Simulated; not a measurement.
The cost of calculations on AlSiNH7

AlSiNH7 (SMILES [AlH2][NH2+][SiH3]) has 10 atoms, and is taken here with a charge of +1 and with spin multiplicity 3, which need not be its ground state. A run at the PBE0/def2-TZVPD level (186 basis functions) took 7.2 s, on 2 threads of an Arm Neoverse V2. Every run below took under ten seconds.

Neighbour distances include: Si–N 1.88 Å, Al–N 1.97 Å, Si–H 1.48 Å, Al–H 1.56 Å. Single point, computed with an electronic-structure code. Settings: def2-TZVPD (186 functions); unrestricted. PBE0 took 7.2 s on 2 threads of an Arm Neoverse V2. Result: energy −590.19507 hartree.

Another geometry was used too. Neighbour distances include: Si–N 1.92 Å, Al–N 1.94 Å, Si–H 1.46 Å, Al–H 1.52 to 1.53 Å. Single point, run with an electronic-structure code. Settings: def2-SVP (85 functions); unrestricted; no search from other starts. r²SCAN-D4 took 2.2 s on 2 threads of an Arm Neoverse V2. Result: energy −590.16699 hartree.

The PBE0/def2-TZVPD run was launched with:
    dft run input.yaml --threads 2 --pin off --max-ram 4350MiB --events-out events.jsonl --progress --plain --runs-dir runs

Times are wall-clock times, each measured once on a host shared with other jobs, which makes it rough. The program was a development build of December 2026, and later builds may differ in speed. Unless noted, its times include a search for a lower state from other starts. Results belong to these settings; their convergence is not shown here.
